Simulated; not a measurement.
# How long does PBE0 take for NbH3SO3?

NbH3SO3 has 8 atoms, and is taken here with a charge of −1 and with spin multiplicity 2. A run at the PBE0-D4/def2-TZVPD level (233 basis functions) needed 7.0 s, on 4 threads of an AMD EPYC 9R45 (Zen 5), building on an earlier run. Every run below took under a minute.

Neighbour distances: Nb–S 2.15 Å, Nb–O 1.88 Å, O–H 0.96 Å. Single points, computed with an electronic-structure code. Settings: def2-TZVPD (233 functions); unrestricted; no search from other starts; core potential; started from an earlier run. Hardware for each run: 4 threads of an AMD EPYC 9R45 (Zen 5).

| Method | Energy (hartree) | Wall time |
| --- | --- | --- |
| PBE-D4 | −682.63299 | 5.5 s |
| r²SCAN-D4 | −682.90050 | 19 s |
| PBE0-D4 | −682.60981 | 7.0 s |

No ratio to PBE-D4 is drawn for r²SCAN-D4 or PBE0-D4, because of a start from an earlier run. The highest filled level lies above zero in at least one run, where the extra charge is then held only by the finite basis.

The PBE0-D4 run was launched with `dft run in.yaml --threads 4 --pin off --events-out ev --progress --plain --max-ram 3916MiB`.

Each time is the wall time of a single run on a host shared with other jobs, which makes it rough. The times of the program are those of a development build of December 2026. The results hold for the settings shown, and need not be converged.
